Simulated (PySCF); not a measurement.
# What PBE0 and HSE06 cost for C3H6BN3

C3H6BN3 (SMILES N#CB1NCCN1) has 13 atoms, and is taken here as neutral and with spin multiplicity 1. An NMR calculation at the HSE06/pcSseg-1 level (149 basis functions) finished in 23 s in PySCF, on 1 thread of an Arm Neoverse V1.

Neighbour distances include: C–N 1.15 to 1.45 Å, B–N 1.40 Å, C–C 1.54 Å, B–C 1.53 Å. NMR calculations with field gradients, run with PySCF 2.14.0 (with in-house routines). Settings: pcSseg-1 (149 functions); density fitting. Each run used 1 thread of an Arm Neoverse V1.
- HSE06 (continuum solvent, benzene): 23 s; mean C shielding 111.5 ppm, mean H shielding 28.17 ppm, HOMO–LUMO gap 5.19 eV
- PBE0 (also fields on a grid): 19 s; mean C shielding 113.2 ppm, mean H shielding 28.32 ppm, HOMO–LUMO gap 6.24 eV

No cost ratio is given, since the runs differ in settings.

Each time is the wall time of a single run on a host shared with other jobs, which makes it rough. Results belong to these settings; their convergence is not shown here.
